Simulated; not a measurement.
# PHS at 13 levels of theory: results, times and hardware

PHS has 3 atoms, and is taken here as neutral and with spin multiplicity 3, which need not be its ground state. A run at the CCSD(T)/def2-QZVPP level (170 basis functions) finished in 16 s, on 4 threads of an Arm Neoverse V1.

Neighbour distances: P–S 1.96 Å, S–H 1.37 Å. Single points, computed with an electronic-structure code.

| Method | Basis | Energy (hartree) | Correlation energy (hartree) | Wall time | Hardware | Notes |
| --- | --- | --- | --- | --- | --- | --- |
| LDA | cc-pVDZ (41 functions) | −737.44307 | – | 0.54 s | 1 thread, Arm Neoverse V1 | unrestricted |
| PBE | cc-pVDZ (41 functions) | −739.76359 | – | 1.5 s | 1 thread, Arm Neoverse V1 | unrestricted |
| r²SCAN | cc-pVDZ (41 functions) | −740.04197 | – | 2.3 s | 1 thread, Arm Neoverse V1 | unrestricted |
| HF | cc-pVDZ (41 functions) | −738.82906 | – | 0.87 s | 1 thread, Arm Neoverse V1 | unrestricted |
| B3LYP | cc-pVDZ (41 functions) | −740.12721 | – | 1.3 s | 1 thread, Arm Neoverse V1 | unrestricted |
| PBE0 | cc-pVDZ (41 functions) | −739.82729 | – | 1.4 s | 1 thread, Arm Neoverse V1 | unrestricted |
| ωB97M-V | cc-pVDZ (41 functions) | −740.04558 | – | 6.5 s | 1 thread, Arm Neoverse V1 | unrestricted |
| B2PLYP | cc-pVDZ (41 functions) | −739.81986 | – | 1.4 s | 1 thread, Arm Neoverse V1 | 10 frozen orbitals; unrestricted |
| MP2 | cc-pVDZ (41 functions) | −739.05482 | −0.23274 | 0.36 s | 1 thread, Arm Neoverse V1 | no frozen orbitals; restricted open-shell; no search from other starts; density fitting; also forces |
| RPA@PBE | cc-pVDZ (41 functions) | −739.19043 | −0.38168 | 1.2 s | 1 thread, Arm Neoverse V1 | 10 frozen orbitals; unrestricted |
| CCSD(T) | cc-pVDZ (41 functions) | −739.07962 | −0.25056 | 0.90 s | 1 thread, Arm Neoverse V1 | 10 frozen orbitals; unrestricted |
| CCSD(T) | def2-TZVPP (98 functions) | −739.18082 | −0.33041 | 5.5 s | 1 × NVIDIA H100 + 2 threads, AMD EPYC 7R13 (Zen 3) | 10 frozen orbitals; unrestricted |
| CCSD(T) | def2-QZVPP (170 functions) | −739.22660 | −0.35475 | 16 s | 4 threads, Arm Neoverse V1 | 10 frozen orbitals; unrestricted |
| CCSDT | def2-SVP (41 functions) | −738.83829 | −0.25441 | 5.5 s | 1 thread, Arm Neoverse V1 | 10 frozen orbitals; restricted open-shell |
| CCSDT(Q) | cc-pVDZ (41 functions) | −739.08108 | −0.25202 | 15 s | 1 thread, Arm Neoverse V1 | 10 frozen orbitals; unrestricted |

No ratio to PBE/cc-pVDZ is drawn for the higher levels, because of different hardware or settings or searches for a lower state. CCSDT(Q)/cc-pVDZ lies 1.46 millihartree below CCSD(T)/cc-pVDZ. A busy host probably lengthened the run of CCSD(T)/def2-TZVPP.

The CCSD(T)/def2-QZVPP run was launched with `dft run in.yaml --threads 4 --pin off --events-out ev --progress --plain --max-ram 9574MiB`.

Each time is the wall time of a single run on a host shared with other jobs, which makes it rough. Other jobs may have used the GPU too. The program was a development build of December 2026, and later builds may differ in speed. Unless noted, its times include a search for a lower state from other starts. The results hold for the settings shown, and need not be converged.
